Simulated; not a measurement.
# How long does r²SCAN take for B2SiH2BrF?

B2SiH2BrF (SMILES F[Si]BBBr) has 7 atoms, and is taken here as neutral and with spin multiplicity 1. A run at the r²SCAN-D4/def2-SVP level (102 basis functions) finished in 1.9 s, on 2 threads of an Intel Xeon Platinum 8259CL (Cascade Lake). Every run below took under ten seconds.

Neighbour distances include: B–Br 1.93 Å, Si–F 1.62 Å, B–Si 1.82 Å, B–B 1.62 Å. Single points, computed with an electronic-structure code. Each one ran with 2 threads of an Intel Xeon Platinum 8259CL (Cascade Lake).

| Method | Basis | Energy (hartree) | HOMO–LUMO gap (eV) | Wall time | Notes |
| --- | --- | --- | --- | --- | --- |
| r²SCAN-D4 | def2-SVP (102 functions) | −3013.71917 | 1.92 | 1.9 s | no search from other starts |
| HF | STO-3G (44 functions) | −2978.10112 | – | 0.42 s |  |

No cost ratio is given, since the runs differ in settings.

The r²SCAN-D4/def2-SVP run was launched with `dft run input.yaml --threads 2 --pin off --max-ram 4350MiB --events-out events.jsonl --progress --plain --runs-dir runs`.

Each time is the wall time of a single run on a host shared with other jobs, which makes it rough. The times of the program are those of a development build of December 2026. Unless noted, its times include a search for a lower state from other starts. Results belong to these settings; their convergence is not shown here.
